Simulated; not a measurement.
# What r²SCAN and CCSD(T) cost for C5H6ClNO

C5H6ClNO (SMILES CC1C=C(Cl)NC1=O) has 14 atoms, and is taken here as neutral and with spin multiplicity 1. A run at the CCSD(T)/def2-SVP level (146 basis functions) took 34 s, on 4 threads of an Arm Neoverse V1. Every run below took under a minute.

Neighbour distances include: C–Cl 1.72 Å, C–O 1.22 Å, C–N 1.39 to 1.40 Å, C–C 1.35 to 1.55 Å. Single points, run with an electronic-structure code. Each run used 4 threads of an Arm Neoverse V1.
- MP2 (def2-TZVPP, 343 functions; 12 frozen orbitals): 11 s; energy −783.19946 hartree, correlation energy −1.42723 hartree
- CCSD(T) (def2-SVP, 146 functions; 12 frozen orbitals): 34 s; energy −782.48918 hartree, correlation energy −1.24074 hartree

No ratio is drawn from the two times, since the runs differ in settings.

Another geometry was used too. Neighbour distances include: C–Cl 1.71 Å, C–O 1.20 Å, C–N 1.37 to 1.39 Å, C–C 1.33 to 1.53 Å. Single point, computed with an electronic-structure code. Settings: def2-SVP (146 functions); no search from other starts. r²SCAN-D4 took 2.1 s on 4 threads of an Arm Neoverse V1. Result: energy −783.73011 hartree.

The CCSD(T)/def2-SVP run was launched with `dft run input.yaml --threads 4 --pin off --max-ram 7830MiB --events-out events.jsonl --progress --plain --runs-dir runs`.

Times are wall-clock times, each measured once on a shared host, where other jobs can slow it. The program was a development build of December 2026, and later builds may differ in speed. Unless noted, its times include a search for a lower state from other starts. Results belong to these settings; their convergence is not shown here.
